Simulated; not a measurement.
# What LDA and CCSD(T) cost for C2H6AlN

C2H6AlN (SMILES C=[CH][AlH][NH2]) has 10 atoms, and is taken here as neutral and with spin multiplicity 1. A run at the CCSD(T)/def2-TZVPP level (219 basis functions) finished in 80 s, on 2 threads of an Arm Neoverse V1. Every run below took under five minutes.

Neighbour distances include: Al–N 1.77 Å, Al–C 1.94 Å, C–C 1.33 Å, Al–H 1.58 Å. Single points, computed with an electronic-structure code. Each one ran with 2 threads of an Arm Neoverse V1.

| Method | Basis | Energy (hartree) | Correlation energy (hartree) | HOMO–LUMO gap (eV) | Dipole (D) | Wall time | Notes |
| --- | --- | --- | --- | --- | --- | --- | --- |
| LDA | def2-TZVPP (219 functions) | −374.80732 | – | 4.09 | – | 1.5 s |  |
| BLYP-D4 | def2-TZVPP (219 functions) | −377.03506 | – | 4.14 | – | 2.5 s |  |
| B97M-V | def2-TZVPP (219 functions) | −377.01279 | – | 4.63 | – | 11 s |  |
| r²SCAN-D4 | def2-TZVPP (219 functions) | −376.96642 | – | 4.62 | 1.18 | 5.5 s | also forces |
| HF | ANO-RCC-VTZP (208 functions) | −376.17628 | – | – | 1.00 | 9.0 s | scalar-relativistic; also forces |
| BHLYP-D4 | def2-TZVPP (219 functions) | −377.00317 | – | 8.41 | – | 3.4 s |  |
| HSE06-D4 | def2-TZVPP (219 functions) | −376.78356 | – | 5.55 | – | 3.6 s |  |
| PBE0-D4 | def2-TZVPP (219 functions) | −376.79785 | – | 6.33 | – | 3.3 s |  |
| B2PLYP | def2-TZVPP (219 functions) | −376.84195 | – | – | – | 6.0 s | 8 frozen orbitals |
| MP2 | def2-QZVPP (421 functions) | −376.34848 | −0.66106 | – | – | 23 s | 8 frozen orbitals |
| RPA@PBE | def2-TZVPP (219 functions) | −376.67696 | −1.04481 | – | – | 7.0 s | 8 frozen orbitals |
| CCSD(T) | def2-TZVPP (219 functions) | −376.35690 | −0.68327 | – | – | 80 s | 8 frozen orbitals |

With matching settings and hardware, B2PLYP/def2-TZVPP took about 4.0 times as long as LDA/def2-TZVPP, RPA@PBE/def2-TZVPP about 4.7 times and CCSD(T)/def2-TZVPP about 53 times. No ratio to LDA/def2-TZVPP is drawn for r²SCAN-D4/def2-TZVPP or MP2/def2-QZVPP, since the runs differ in settings.

The CCSD(T)/def2-TZVPP run was launched with `dft run in.yaml --threads 2 --pin off --events-out ev --progress --plain --max-ram 4352MiB`.

Times are wall-clock times, each measured once on a shared host, where other jobs can slow it. The program was a development build of December 2026, and later builds may differ in speed. Unless noted, its times include a search for a lower state from other starts. The results hold for the settings shown, and need not be converged.
